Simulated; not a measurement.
# Timings for C6H3BrN2: r²SCAN, CCSD(T) and more

C6H3BrN2 (SMILES C#Cc1cncc(Br)n1) has 12 atoms, and is taken here as neutral and with spin multiplicity 1. A run at the CCSD(T)/def2-SVP level (159 basis functions) needed 2.5 min, on 2 threads of an Arm Neoverse V2. Every run below took under five minutes.

Neighbour distances: C–Br 1.91 Å, C–N 1.32 to 1.36 Å, C–C 1.22 to 1.43 Å, C–H 1.08 to 1.10 Å. Single points, run with an electronic-structure code. Each run used 2 threads of an Arm Neoverse V2.

| Method | Basis | Energy (hartree) | Correlation energy (hartree) | Wall time | Notes |
| --- | --- | --- | --- | --- | --- |
| MP2 | def2-TZVPP (338 functions) | −2911.88190 | −1.58566 | 30 s | 17 frozen orbitals |
| CCSD(T) | def2-SVP (159 functions) | −2910.99458 | −1.39301 | 2.5 min | 17 frozen orbitals |

No cost ratio is given, since the runs differ in settings.

Another geometry was used too. Neighbour distances: C–Br 1.90 Å, C–N 1.31 to 1.33 Å, C–C 1.20 to 1.41 Å, C–H 1.05 to 1.08 Å. Single point, computed with an electronic-structure code. Settings: def2-SVP (159 functions); no search from other starts. r²SCAN-D4 took 4.2 s on 2 threads of an Arm Neoverse V2. Result: energy −2913.25383 hartree, HOMO–LUMO gap 3.64 eV.

The CCSD(T)/def2-SVP run was launched with `dft run input.yaml --threads 2 --pin off --max-ram 5220MiB --events-out events.jsonl --progress --plain --runs-dir runs`.

Each time is the wall time of a single run on a shared host, where other jobs can slow it. The program was a development build of December 2026, and later builds may differ in speed. Unless noted, its times include a search for a lower state from other starts. Results belong to these settings; their convergence is not shown here.
